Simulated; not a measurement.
VB6 at 8 levels of theory: results, times and hardware

VB6 has 7 atoms, and is taken here with a charge of +1 and with spin multiplicity 1. A run at the MP2/def2-TZVP level (231 basis functions) finished in 21 s, on 4 threads of an Arm Neoverse V1, building on an earlier run. Every run below took under a minute.

Neighbour distances: V–B 1.99 Å, B–B 1.62 to 1.83 Å. Single points, computed with an electronic-structure code. Settings: no search from other starts. Hardware for each run: 4 threads of an Arm Neoverse V1.

Method     Basis                      Energy (hartree)  Correlation energy (hartree)  HOMO–LUMO gap (eV)  Wall time  Notes
BLYP-D4    def2-TZVP (231 functions)  −1092.56014       –                             0.32                4.0 s      started from an earlier run
PBE-D4     def2-TZVP (231 functions)  −1092.15282       –                             0.26                3.8 s      started from an earlier run; also forces
r²SCAN-D4  def2-TZVP (231 functions)  −1092.45174       –                             0.49                7.0 s      started from an earlier run
HF         STO-3G (48 functions)      −1078.62185       –                             9.02                0.30 s
PBE0-D4    def2-TZVP (231 functions)  −1092.13758       –                             2.36                4.7 s      started from an earlier run
ωB97M-V    def2-TZVP (231 functions)  −1092.40219       –                             6.56                48 s       started from an earlier run
B2PLYP     def2-TZVP (231 functions)  −1092.22891       –                             –                   9.5 s      11 frozen orbitals; started from an earlier run
MP2        def2-TZVP (231 functions)  −1091.34877       −1.07377                      –                   21 s       11 frozen orbitals; started from an earlier run

No ratio to PBE-D4/def2-TZVP is drawn for the higher levels, since the runs differ in settings.

The MP2/def2-TZVP run was launched with:
    dft run in.yaml --threads 4 --pin off --events-out ev --progress --plain --max-ram 4787MiB

Times are wall-clock times, each measured once on a shared host, where other jobs can slow it. The times of the program are those of a development build of December 2026. Results belong to these settings; their convergence is not shown here.
